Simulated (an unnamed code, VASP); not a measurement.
What PBE and r²SCAN cost for LaFeSb2

The system is a crystal of composition LaFeSb2. A run at the r²SCAN level (8 atoms, 8×8×4 k mesh) took 24 min in VASP, with 4 MPI ranks on an Intel Xeon Platinum 8259CL (Cascade Lake).

Cell: 8 atoms, space group P4/nmm, edges of 4.379, 4.379 and 10.175 Å, angles of 90°, 24.39 Å³ per atom. Single points with forces, stress, Bader charges and fields on a grid, computed with the unnamed code. Settings: plane waves to 420 eV with PAW; an 8×8×4 k mesh; no spin polarisation. Hardware for each run: 2 threads of an Intel Xeon at 2.5 GHz (Skylake/Cascade Lake).

Method  Gap (eV)  Pressure (GPa)  Largest force (eV/Å)
LDA     none      −5.7            0.397
PBE     none      0.2             0.086

The cell is the same as above. Single point with forces, stress and populations, run with VASP 6.6.1. Settings: plane waves to 520 eV with PAW (Fe, La, Sb); an 8×8×4 k mesh; spin-polarised. r²SCAN took 24 min with 4 MPI ranks on an Intel Xeon Platinum 8259CL (Cascade Lake). Result: no gap, pressure 3.5 GPa, largest force 0.626 eV/Å.

The forces show that the atoms are well away from equilibrium. The time of r²SCAN includes a first step with PBE, which took 7.4 min.

Each step of the r²SCAN run was launched with:
    mpirun -np 4 vasp_std > vasp.out

Times are wall-clock times, each measured once on a shared host, where other jobs can slow it. The unnamed code was a development build of December 2026. The results hold for the settings shown, and need not be converged.
